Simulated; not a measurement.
# CH2F2Si at 2 levels of theory: results, times and hardware

CH2F2Si (SMILES F[C](F)[SiH2-]) has 6 atoms, and is taken here with a charge of −1 and with spin multiplicity 2. A run at the r²SCAN-D4/def2-SVPD level (106 basis functions) finished in 1.4 s, on 2 threads of an Intel Xeon 6975P-C (Granite Rapids). Every run below took under ten seconds.

Neighbour distances: Si–C 1.85 Å, C–F 1.42 Å, Si–H 1.49 Å. Single points, run with an electronic-structure code. Settings: unrestricted. Hardware for each run: 2 threads of an Intel Xeon 6975P-C (Granite Rapids).

| Method | Basis | Energy (hartree) | Wall time | Notes |
| --- | --- | --- | --- | --- |
| r²SCAN-D4 | def2-SVPD (106 functions) | −528.03957 | 1.4 s | no search from other starts |
| HF | STO-3G (26 functions) | −520.00097 | 0.10 s |  |

No ratio is drawn from the two times, since the runs differ in settings. The highest filled level lies above zero in at least one run, where the extra charge is then held only by the finite basis.

The r²SCAN-D4/def2-SVPD run was launched with `dft run input.yaml --threads 2 --pin off --max-ram 4350MiB --events-out events.jsonl --progress --plain --runs-dir runs`.

Each time is the wall time of a single run on a shared host, where other jobs can slow it. The program was a development build of December 2026, and later builds may differ in speed. Unless noted, its times include a search for a lower state from other starts. Results belong to these settings; their convergence is not shown here.
